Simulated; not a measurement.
# C4H4BClN2: results and run times by method

C4H4BClN2 (SMILES Bc1ncc(Cl)cn1) has 12 atoms, and is taken here as neutral and with spin multiplicity 1. A run at the r²SCAN-D4/def2-SVP level (136 basis functions) finished in 1.5 s, on 2 threads of an Intel Xeon 6975P-C (Granite Rapids). Every run below took under ten seconds.

Neighbour distances include: C–Cl 1.72 Å, C–N 1.31 to 1.34 Å, C–C 1.39 Å, B–C 1.57 Å. Single points, run with an electronic-structure code. Hardware for each run: 2 threads of an Intel Xeon 6975P-C (Granite Rapids).
- r²SCAN-D4 (def2-SVP, 136 functions; no search from other starts): 1.5 s; energy −748.78868 hartree, HOMO–LUMO gap 2.77 eV
- HF (STO-3G, 48 functions): 0.20 s; energy −738.32599 hartree

No ratio is drawn from the two times, since the runs differ in settings.

The r²SCAN-D4/def2-SVP run was launched with `dft run input.yaml --threads 2 --pin off --max-ram 5220MiB --events-out events.jsonl --progress --plain --runs-dir runs`.

Each time is the wall time of a single run on a shared host, where other jobs can slow it. The times of the program are those of a development build of December 2026. Unless noted, its times include a search for a lower state from other starts. The results hold for the settings shown, and need not be converged.
